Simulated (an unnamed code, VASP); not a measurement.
# What PBE and G₀W₀@HSE06 cost for CoO

The system is a periodic cell of composition CoO. A run at the G₀W₀@HSE06 level (2 atoms, 3×3×3 k mesh) took 4.0 min in VASP, with 4 MPI ranks on an Intel Xeon Platinum 8275CL (Skylake/Cascade Lake).

Cell: 2 atoms, edges of 3.164 Å, angles of 60.9°, 11.41 Å³ per atom. Single points with populations, computed with VASP 6.6.1. Settings: spin-polarised.

| Method | Basis | k mesh | Gap (eV) | Pressure (GPa) | Largest force (eV/Å) | Net moment (μB) | Wall time | Hardware | Notes |
| --- | --- | --- | --- | --- | --- | --- | --- | --- | --- |
| LDA | PAW (Co, O), 520 eV | 10×10×10 | none | −17.6 | 0.196 | 2.41 | 2.2 min | 1 MPI rank, Intel Xeon Platinum 8259CL (Cascade Lake) | also forces and stress |
| PBE | PAW (Co, O), 520 eV | 10×10×10 | none | −0.3 | 0.263 | 2.74 | 64 s | 1 MPI rank, Intel Xeon Platinum 8259CL (Cascade Lake) | also forces and stress |
| r²SCAN | PAW (Co, O), 520 eV | 10×10×10 | 0.08 | 3.7 | 0.373 | 2.99 | 3.9 min | 1 MPI rank, Intel Xeon Platinum 8259CL (Cascade Lake) | also forces and stress |
| HF | PAW (Co, O), 520 eV | 5×5×5 | 10.94 | 23.4 | 0.594 | 3.00 | 65 min | 1 MPI rank, AMD EPYC (Zen 5) | also forces, stress and fields on a grid |
| B3LYP | PAW (Co, O), 520 eV | 5×5×5 | 2.16 | 13.7 | 0.442 | 3.00 | 28 min | 1 MPI rank, Intel Xeon | also forces and stress |
| HSE06 | PAW (Co, O), 520 eV | 5×5×5 | 1.74 | 9.3 | 0.427 | 3.00 | 33 min | 1 MPI rank, Intel Xeon Platinum 8375C (Ice Lake) | also forces and stress |
| PBE0 | PAW (Co, O), 520 eV | 6×6×6 | 2.47 | 9.3 | 0.429 | 3.00 | 30 min | 4 MPI ranks, Intel Xeon Platinum 8375C (Ice Lake) | also forces and stress |
| G₀W₀@HSE06 | PAW (Co_GW, O_GW), 500 eV | 3×3×3 | 1.89 | – | – | – | 4.0 min | 4 MPI ranks, Intel Xeon Platinum 8275CL (Skylake/Cascade Lake) | 68 bands; screening to 130 eV; PRECFOCK = Fast |

No ratio to PBE is drawn for the higher levels, because of different hardware or settings or possibly different loads on the hosts. The 1.89 eV of G₀W₀@HSE06 is a quasiparticle gap; its starting point has 1.85 eV. The times of r²SCAN, HF, B3LYP, HSE06 and PBE0 include a first step with PBE, which took 61 s, 11 s, 12 s, 12 s and 10 s. Of the 4.0 min for G₀W₀@HSE06, the GW step itself took 12 s.

Starting cell: 2 atoms, space group F-43m, edges of 3.314 Å, angles of 60°, 12.87 Å³ per atom. Relaxations of cell and atoms, run with the unnamed code. Settings: plane waves to 420 eV with PAW; spin-polarised.

| Method | k mesh | Relaxed volume (Å³/atom) | Gap (eV) | Net moment (μB) | Notes |
| --- | --- | --- | --- | --- | --- |
| LDA | 10×10×10 | 9.83 | none | 1.62 | also fields on a grid |
| PBEsol0 | 5×5×5 | 11.65 | 2.38 | 3.00 |  |

Starting cell: 4 atoms, edges of 5.456 Å, angles of 34.2°, 11.41 Å³ per atom. Relaxations of cell and atoms, computed with VASP 6.6.1. Further output: populations. Settings: spin-polarised. Each run used 1 MPI rank on an AMD EPYC (Zen 5).

| Method | Basis | k mesh | Relaxed volume (Å³/atom) | Gap (eV) | Wall time | Notes |
| --- | --- | --- | --- | --- | --- | --- |
| PBEsol | PAW (Co, O), 600 eV | 9×9×9 | 10.55 | none | 29 min |  |
| r²SCAN+U | PAW (Co, O), 660 eV | 6×6×6 | 11.87 | 1.58 | 47 min | U = 3.32 eV on Co |

No ratio is drawn from the two times, since the runs differ in settings. The time of r²SCAN+U includes a first relaxation with PBE, which took 13 min.

Each step of the G₀W₀@HSE06 run was launched with `mpirun -np 4 vasp_std > vasp.out`.

Each time is the wall time of a single run on a shared host, where other jobs can slow it. Gaps are read on the k mesh, which can miss the band edges. The 3×3×3 mesh is coarse, and a denser one would cost more. Some runs may not have reached the lowest state. Results belong to these settings; their convergence is not shown here.
